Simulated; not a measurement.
The cost of calculations on Ga64SO95

The system is a supercell of composition Ga64SO95 with a charge of −1 per cell. A run at the HSE06 level (160 atoms, 1×1×1 k mesh) needed 96 s, on one NVIDIA H100 GPU and 4 threads of an AMD EPYC 7R13 (Zen 3), building on an earlier run.

Cell: 160 atoms, edges of 12.456, 12.333 and 11.754 Å, angles of 90°, 103.7° and 90°, 10.96 Å³ per atom. Single points with forces, computed with an electronic-structure code. Settings: spin-polarised; total moment held. Hardware for each run: one NVIDIA H100 GPU and 4 threads of an AMD EPYC 7R13 (Zen 3).

Method  Basis                         k mesh         Gap (eV)  Largest force (eV/Å)  Net moment (μB)  Wall time  Notes
PBE     PAW (an earlier set), 420 eV  2×2×2 shifted  none      0.026                 1.00             41 s       started from an earlier run; also populations, field gradients and analysis of states
r²SCAN  PAW (an earlier set), 500 eV  1×1×1          0.03      0.228                 1.00             8.6 s
HSE06   PAW (an earlier set), 420 eV  1×1×1          0.16      0.303                 1.00             96 s       started from an earlier run; also populations, field gradients and analysis of states

No ratio to PBE is drawn for r²SCAN or HSE06, since the runs differ in settings. At one k point in this cell, the results of HSE06 may be off.

Each time is the wall time of a single run on a host shared with other jobs, which makes it rough. Other jobs may have used the GPU too. The program was a development build of December 2026, and later builds may differ in speed. With spin, its times can include a search for a lower state. Gaps lie between the cell's highest filled and lowest empty level on the k mesh. Results belong to these settings; their convergence is not shown here.
